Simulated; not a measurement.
# The cost of calculations on Si3ClF

Si3ClF (SMILES F[Si][Si]#[Si]Cl) has 5 atoms, and is taken here as neutral and with spin multiplicity 3, which need not be its ground state. A run at the r²SCAN-D4/def2-SVP level (86 basis functions) took 17 s, on 1 thread of an AMD EPYC (Zen 3). Every run below took under a minute.

Neighbour distances: Si–Cl 2.21 Å, Si–Si 2.24 Å, Si–F 1.68 Å. Single points, run with an electronic-structure code. Settings: unrestricted. Each run used 1 thread of an AMD EPYC (Zen 3).
- r²SCAN-D4 (def2-SVP, 86 functions; no search from other starts): 17 s; energy −1427.82860 hartree
- HF (STO-3G, 41 functions): 4.8 s; energy −1409.34278 hartree

No ratio is drawn from the two times, since the runs differ in settings. ⟨S²⟩ of the unrestricted determinant reaches 2.16, against 2.00 for a pure spin state.

The r²SCAN-D4/def2-SVP run was launched with `dft run input.yaml --threads 1 --pin off --max-ram 2610MiB --events-out events.jsonl --progress --plain --runs-dir runs`.

Times are wall-clock times, each measured once on a shared host, where other jobs can slow it. The times of the program are those of a development build of December 2026. Unless noted, its times include a search for a lower state from other starts. Results belong to these settings; their convergence is not shown here.
